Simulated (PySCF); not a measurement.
# C5H8O: results and run times by method

C5H8O (SMILES CC=C(C)C=O) has 14 atoms, and is taken here as neutral and with spin multiplicity 1. An NMR calculation at the PBE0/pcSseg-1 level (142 basis functions) finished in 17 s in PySCF, on 1 thread of an Arm Neoverse V1.

Neighbour distances: C–O 1.21 Å, C–C 1.34 to 1.50 Å, C–H 1.08 to 1.11 Å. NMR calculations, computed with PySCF 2.14.0 (with in-house routines). Settings: density fitting. Each run used 1 thread of an Arm Neoverse V1.
- BP86 (def2-SVP, 124 functions): 14 s; mean C shielding 92.6 ppm, mean H shielding 28.10 ppm, HOMO–LUMO gap 3.00 eV
- PBE0 (pcSseg-1, 142 functions; also field gradients and fields on a grid): 17 s; mean C shielding 80.1 ppm, mean H shielding 27.92 ppm, HOMO–LUMO gap 5.61 eV

No ratio is drawn from the two times, since the runs differ in settings.

Each time is the wall time of a single run on a shared host, where other jobs can slow it. The results hold for the settings shown, and need not be converged.
